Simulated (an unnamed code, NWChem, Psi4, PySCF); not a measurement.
# The cost of calculations on C2H5NO

C2H5NO (SMILES CNC=O) has 9 atoms, and is taken here as neutral and with spin multiplicity 1. A run at the CCSD(T)/cc-pVDZ level (81 basis functions) needed 19 s in the unnamed code, on 1 thread of an Arm Neoverse V2.

Neighbour distances: C–O 1.21 Å, C–N 1.35 to 1.44 Å, N–H 1.01 Å, C–H 1.09 to 1.11 Å. Single points, computed with the unnamed code. Settings: cc-pVDZ (81 functions). Each run used 1 thread of an Arm Neoverse V2.

| Method | Energy (hartree) | Correlation energy (hartree) | HOMO–LUMO gap (eV) | Wall time | Notes |
| --- | --- | --- | --- | --- | --- |
| BLYP | −209.13614 | – | 5.49 | 4.8 s |  |
| PBE | −208.96239 | – | 5.49 | 4.8 s |  |
| r²SCAN | −209.09850 | – | 6.08 | 9.3 s |  |
| HF | −207.97980 | – | 15.26 | 1.9 s |  |
| B3LYP | −209.21212 | – | 7.75 | 5.4 s |  |
| CAM-B3LYP | −209.11344 | – | 10.99 | 6.0 s |  |
| ωB97X | −209.15812 | – | 13.15 | 20 s |  |
| PBE-QIDH | −208.89342 | – | – | 6.9 s | 4 frozen orbitals |
| MP2 | −208.60332 | −0.62352 | – | 2.3 s | 4 frozen orbitals |
| RPA@PBE | −208.92181 | −0.98004 | – | 8.7 s | 4 frozen orbitals |
| CCSD(T) | −208.65567 | −0.67587 | – | 19 s | 4 frozen orbitals |

On like hardware and at like settings, PBE-QIDH took about 1.4 times as long as PBE, MP2 about 0.47 times and RPA@PBE about 1.8 times. A ratio under one can come from fewer iterations or a quieter host. No ratio to PBE is drawn for CCSD(T), since the runs differ in settings. MP2 gives 92 % of the correlation energy of CCSD(T).

The geometry is the same as above. Single points, computed with Psi4 1.11. Settings: cc-pVDZ (81 functions).

| Method | Energy (hartree) | Correlation energy (hartree) | HOMO–LUMO gap (eV) | Dipole (D) | Hardware | Notes |
| --- | --- | --- | --- | --- | --- | --- |
| PBE | −208.96239 | – | 5.49 | 3.62 | 1 thread, Intel Xeon Platinum 8488C (Sapphire Rapids) | also forces |
| r²SCAN | −209.09850 | – | 6.08 | 3.76 | 1 thread, Intel Xeon Platinum 8488C (Sapphire Rapids) | also forces |
| HF | −207.97980 | – | 15.26 | 4.06 | 1 thread, AMD EPYC 9R45 (Zen 5) | also forces |
| HSE06 | −208.99354 | – | 7.51 | 3.77 | 1 thread, Intel Xeon Platinum 8488C (Sapphire Rapids) | also forces |
| B2PLYP | −209.00230 | – | – | – | 1 thread, AMD EPYC 9R45 (Zen 5) | 4 frozen orbitals; density fitting for correlation |
| MP2 | −208.60332 | −0.62352 | – | – | 1 thread, AMD EPYC 9R45 (Zen 5) | 4 frozen orbitals |
| MP3 | −208.62477 | −0.64498 | – | – | 1 thread, Intel Xeon at 2.5 GHz (Skylake/Cascade Lake) | 4 frozen orbitals |
| CCSD(T) | −208.65567 | −0.67587 | – | – | 1 thread, AMD EPYC 9R45 (Zen 5) | 4 frozen orbitals |

No ratio to PBE is drawn for the higher levels, since the runs differ in hardware or settings. MP2 gives 92 % of the correlation energy of CCSD(T).

The geometry is the same as above. Single points, computed with NWChem 7.3.0. Settings: cc-pVDZ (81 functions).

| Method | Energy (hartree) | Correlation energy (hartree) | HOMO–LUMO gap (eV) | Dipole (D) | Hardware | Notes |
| --- | --- | --- | --- | --- | --- | --- |
| revPBE | −209.15212 | – | 5.52 | 3.60 | 1 thread, Intel Xeon Platinum 8259CL (Cascade Lake) | also forces |
| r²SCAN | −209.09850 | – | 6.08 | 3.76 | 1 thread, Intel Xeon Platinum 8259CL (Cascade Lake) | also forces |
| HF | −207.97980 | – | 15.26 | 4.06 | 1 thread, Intel Xeon Platinum 8259CL (Cascade Lake) | also forces |
| PBE0 | −208.97626 | – | – | – | 1 thread, Intel Xeon at 2.6 GHz (Ice Lake) | also forces |
| B2PLYP | −209.00230 | – | – | – | 1 thread, Intel Xeon Platinum 8375C (Ice Lake) | 4 frozen orbitals |
| MP2 | −208.60332 | −0.62352 | – | – | 1 thread, Intel Xeon Platinum 8488C (Sapphire Rapids) | 4 frozen orbitals; also forces |
| MP3 | −208.62477 | −0.64498 | – | – | 1 thread, Intel Xeon Platinum 8375C (Ice Lake) | 4 frozen orbitals |
| CCSD(T) | −208.65567 | −0.67587 | – | – | 1 thread, Intel Xeon Platinum 8488C (Sapphire Rapids) | 4 frozen orbitals |

MP2 gives 92 % of the correlation energy of CCSD(T).

The geometry is the same as above. Single points, computed with PySCF 2.14.0. Settings: cc-pVDZ (81 functions). Hardware for each run: 1 thread of an Arm Neoverse V1.

| Method | Energy (hartree) | Correlation energy (hartree) | HOMO–LUMO gap (eV) | Dipole (D) | Notes |
| --- | --- | --- | --- | --- | --- |
| PBE | −208.96239 | – | 5.49 | 3.62 |  |
| r²SCAN | −209.09849 | – | 6.08 | 3.76 |  |
| PBE0 | −208.97626 | – | 8.31 | 3.77 |  |
| B2PLYP | −209.00230 | – | – | – | 4 frozen orbitals |
| CCSD(T) | −208.65567 | −0.67587 | – | – | 4 frozen orbitals |

The CCSD(T) (unnamed code) run was launched with `dft run run.yaml --threads 1 --pin off --max-ram 3480MiB --events-out events.jsonl --progress --plain --runs-dir runs`.

Each time is the wall time of a single run on a host shared with other jobs, which makes it rough. The unnamed code was a development build of December 2026, and later builds may differ in speed. Unless noted, its times include a search for a lower state from other starts. Results belong to these settings; their convergence is not shown here.
